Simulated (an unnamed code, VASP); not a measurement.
# Si49H18Cl2 at 5 levels of theory: results, times and hardware

The system is a slab of composition Si49H18Cl2. A run at the HSE06-D3(BJ) level (69 atoms, 1×1×1 k mesh) needed 6.3 s in the unnamed code, on one NVIDIA H100 GPU and 4 threads of an AMD EPYC 7R13 (Zen 3).

Cell: 69 atoms, edges of 10.862, 10.862 and 23.428 Å, angles of 90°. Single points, run with the unnamed code. Settings: a 1×1×1 k mesh; no spin polarisation. Each one ran with one NVIDIA H100 GPU and 4 threads of an AMD EPYC 7R13 (Zen 3).

| Method | Basis | Gap (eV) | Largest force (eV/Å) | Wall time | Notes |
| --- | --- | --- | --- | --- | --- |
| PBE | PAW, 420 eV | 0.54 | 0.388 | 2.2 s | also forces |
| revPBE-D3(BJ) | PAW, 420 eV | 0.55 | 0.339 | 2.3 s | also forces |
| r²SCAN | PAW, 500 eV | 0.61 | 0.497 | 4.8 s | also forces |
| HSE06-D3(BJ) | PAW, 420 eV | 0.92 | – | 6.3 s |  |

No ratio to PBE is drawn for r²SCAN or HSE06-D3(BJ), since the runs differ in settings. The gap is 0.38 eV wider with HSE06-D3(BJ) than with PBE.

Cell: 69 atoms, edges of 10.862, 10.862 and 23.428 Å, angles of 90°. Its atoms' positions may differ from those above. Single points with forces and stress, run with VASP 6.6.1. Settings: a 1×1×1 k mesh; no spin polarisation.

| Method | Basis | Gap (eV) | Largest force (eV/Å) | Hardware | Notes |
| --- | --- | --- | --- | --- | --- |
| PBE-D3(BJ) | PAW (Cl, H, Si), 400 eV | – | 0.340 | 1 MPI rank, Intel Xeon |  |
| r²SCAN | PAW (Cl, H, Si), 440 eV | 0.63 | 0.500 | 1 MPI rank, Intel Xeon | also fields on a grid |
| HSE06-D3(BJ) | PAW (Cl, H, Si), 400 eV | 1.00 | 0.577 | 1 × NVIDIA H100 + 4 MPI ranks, AMD EPYC 7R13 (Zen 3) | PRECFOCK = Fast; also fields on a grid |

r²SCAN and HSE06-D3(BJ) include a first step with PBE.

Each step of the HSE06-D3(BJ) (VASP) run was launched with `mpirun -np 4 vasp_gam > vasp.out`.

Each time is the wall time of a single run on a shared host, where other jobs can slow it. Other jobs may have used the GPU too. The times of the unnamed code are those of a development build of December 2026. Gaps lie between the cell's highest filled and lowest empty level on the k mesh. Results belong to these settings; their convergence is not shown here.
